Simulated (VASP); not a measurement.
# What PBE0 and HSE06 cost for AlSb

The system is a crystal of composition AlSb. A run at the HSE06 level (4 atoms, 5×4×5 k mesh) finished in 19 min in VASP, with 4 MPI ranks on an AMD EPYC 9R45 (Zen 5).

Cell: 4 atoms, space group Imm2, edges of 4.373, 6.185 and 4.473 Å, angles of 90°, 30.25 Å³ per atom. Single points with forces, stress and bands on a path, run with VASP 6.6.1. Settings: plane waves to 520 eV with PAW (Al, Sb); no spin polarisation. Hardware for each run: 4 MPI ranks on an AMD EPYC 9R45 (Zen 5).

| Method | k mesh | Gap (eV) | Pressure (GPa) | Largest force (eV/Å) | Wall time | Notes |
| --- | --- | --- | --- | --- | --- | --- |
| HSE06 | 5×4×5 | 1.78 | −2.0 | 0.143 | 19 min | PRECFOCK = Fast |
| PBE0 | 4×3×4 | 2.39 | −2.1 | 0.144 | 8.1 min | PRECFOCK = Fast |

No cost ratio is given, since the runs differ in settings. The times of HSE06 and PBE0 include a first step with PBE, which took 9.1 s and 6.5 s.

Each step of the HSE06 run was launched with `mpirun -np 4 vasp_std > vasp.out`.

Each time is the wall time of a single run on a host shared with other jobs, which makes it rough. Gaps are read on the k mesh, which can miss the band edges. Results belong to these settings; their convergence is not shown here.
